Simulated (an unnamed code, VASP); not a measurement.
# The cost of calculations on ZrTl2Sb2

The system is a crystal of composition ZrTl2Sb2. A relaxation of cell and atoms at the r²SCAN+rVV10 level (5 atoms, 6×6×2 k mesh) needed 45 min in VASP, with 1 MPI rank on an Intel Xeon.

Starting cell: 5 atoms, space group P-3m1, edges of 4.125, 4.125 and 9.950 Å, angles of 90°, 90° and 120°, 29.33 Å³ per atom. Relaxation of cell and atoms, computed with VASP 6.6.1. Settings: plane waves to 550 eV with PAW (Sb, Tl_d, Zr_sv); a 6×6×2 k mesh; no spin polarisation. r²SCAN+rVV10 took 45 min with 1 MPI rank on an Intel Xeon. Result: relaxed volume 30.33 Å³/atom, no gap.

The time of r²SCAN+rVV10 includes a first relaxation with PBE, which took 9.2 min.

Starting cell: 10 atoms, edges of 4.083, 8.191 and 9.998 Å, angles of 90.9°, 89.3° and 120.2°, 28.89 Å³ per atom. Relaxation of cell and atoms, run with the unnamed code. Further output: fields on a grid. Settings: plane waves to 420 eV with PAW; a 6×6×2 k mesh; no spin polarisation; PBEsol. Result: relaxed volume 29.24 Å³/atom, no gap.

Each step of the r²SCAN+rVV10 run was launched with `mpirun -np 1 vasp_std > vasp.out`.

Times are wall-clock times, each measured once on a host shared with other jobs, which makes it rough. The results hold for the settings shown, and need not be converged.
